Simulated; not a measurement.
# C2HGe at 13 levels of theory: results, times and hardware

C2HGe has 4 atoms, and is taken here with a charge of +1 and with spin multiplicity 3, which need not be its ground state. A run at the CCSDT(Q)/cc-pVTZ level (117 basis functions) needed 57 s, on one NVIDIA H100 GPU and 2 threads of an AMD EPYC 7R13 (Zen 3). Every run below took under five minutes.

Neighbour distances: Ge–C 1.90 Å, C–C 1.22 Å, C–H 1.07 Å. Single points, computed with an electronic-structure code.

| Method | Basis | Energy (hartree) | Correlation energy (hartree) | Wall time | Hardware | Notes |
| --- | --- | --- | --- | --- | --- | --- |
| PBE | cc-pVTZ (117 functions) | −2152.96523 | – | 14 s | 1 × NVIDIA H100 + 2 threads, AMD EPYC 7R13 (Zen 3) | unrestricted |
| B97M-V | cc-pVTZ (117 functions) | −2152.99065 | – | 26 s | 1 × NVIDIA H100 + 2 threads, AMD EPYC 7R13 (Zen 3) | unrestricted |
| r²SCAN | cc-pVTZ (117 functions) | −2153.32081 | – | 9.5 s | 1 × NVIDIA H100 + 2 threads, AMD EPYC 7R13 (Zen 3) | unrestricted; also forces |
| HF | cc-pVTZ (117 functions) | −2151.31936 | – | 27 s | 1 thread, AMD EPYC 7R13 (Zen 3) | unrestricted |
| B3LYP | cc-pVTZ (117 functions) | −2153.42888 | – | 7.5 s | 1 × NVIDIA H100 + 2 threads, AMD EPYC 7R13 (Zen 3) | unrestricted |
| PBE0 | cc-pVTZ (117 functions) | −2153.01755 | – | 3.6 s | 1 × NVIDIA H100 + 2 threads, AMD EPYC 7R13 (Zen 3) | unrestricted; also forces |
| ωB97M-V | cc-pVTZ (117 functions) | −2153.23782 | – | 14 s | 1 × NVIDIA H100 + 2 threads, AMD EPYC 7R13 (Zen 3) | unrestricted; also forces |
| B2PLYP | cc-pVTZ (117 functions) | −2152.89959 | – | 5.5 s | 1 × NVIDIA H100 + 2 threads, AMD EPYC 7R13 (Zen 3) | 16 frozen orbitals; unrestricted |
| MP2 | cc-pVDZ (60 functions) | −2151.46832 | −0.24238 | 14 s | 1 thread, Arm Neoverse V1 | 16 frozen orbitals; unrestricted; also forces |
| RPA@PBE | cc-pVTZ (117 functions) | −2151.84533 | −0.59469 | 16 s | 1 × NVIDIA H100 + 2 threads, AMD EPYC 7R13 (Zen 3) | 16 frozen orbitals; unrestricted |
| MRCISD+Q(10,10) | cc-pVDZ (60 functions) | −2151.52510 | – | 79 s | 1 thread, Arm Neoverse V1 | frozen core; restricted open-shell |
| CCSD(T) | cc-pVDZ (60 functions) | −2151.52618 | −0.31499 | 28 s | 1 thread, Arm Neoverse V1 | 16 frozen orbitals; unrestricted; also forces |
| CCSDT(Q) | cc-pVTZ (117 functions) | −2151.67912 | −0.37493 | 57 s | 1 × NVIDIA H100 + 2 threads, AMD EPYC 7R13 (Zen 3) | 16 frozen orbitals; unrestricted |

No ratio to PBE/cc-pVTZ is drawn for the higher levels, because of different hardware or settings or searches for a lower state. Some correlated runs don't start from the lowest Hartree–Fock determinant. A busy host probably lengthened the run of B3LYP/cc-pVTZ.

The CCSDT(Q)/cc-pVTZ run was launched with `dft run in.yaml --threads 2 --pin off --events-out ev --progress --plain --max-ram 15360MiB --backend cuda --devices 0, --max-vram 18GiB`.

Each time is the wall time of a single run on a host shared with other jobs, which makes it rough. Other jobs may have used the GPU too. The program was a development build of December 2026, and later builds may differ in speed. Unless noted, its times include a search for a lower state from other starts. The results hold for the settings shown, and need not be converged.
